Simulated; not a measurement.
# BH3OClF at 2 levels of theory: results, times and hardware

BH3OClF has 7 atoms, and is taken here as neutral and with spin multiplicity 1. A geometry optimisation at the PBE0/def2-SVP level (75 basis functions) took 67 s, on 1 thread of an Arm Neoverse V2.

Neighbour distances at the start include: B–F 1.32 Å, B–O 1.34 Å, Cl–H 1.33 Å, O–H 0.96 Å. No bond of normal length joins BH2OF and HCl, which come within 1.86 Å. Geometry optimisation, computed with an electronic-structure code. Settings: def2-SVP (75 functions). PBE0 took 67 s on 1 thread of an Arm Neoverse V2. Result: energy −661.36843 hartree, dipole 2.48 D.

Neighbour distances at the start include: B–F 1.34 Å, B–O 1.35 Å, Cl–H 1.34 Å, O–H 0.98 Å. No bond of normal length joins BH2OF and HCl, which come within 1.86 Å. Geometry optimisation, run with an electronic-structure code. Settings: def2-SVP (75 functions). PBE took 1.7 min on 1 thread of an Arm Neoverse V1. Result: energy −661.32275 hartree, dipole 2.86 D.

The PBE0 run was launched with `dft run input.yaml --threads 1 --pin off --max-ram 2048MiB --backend cpu --events-out ev --progress --plain --runs-dir out`.

Each time is the wall time of a single run on a host shared with other jobs, which makes it rough. The times of the program are those of a development build of December 2026. Unless noted, its times include a search for a lower state from other starts. Results belong to these settings; their convergence is not shown here.
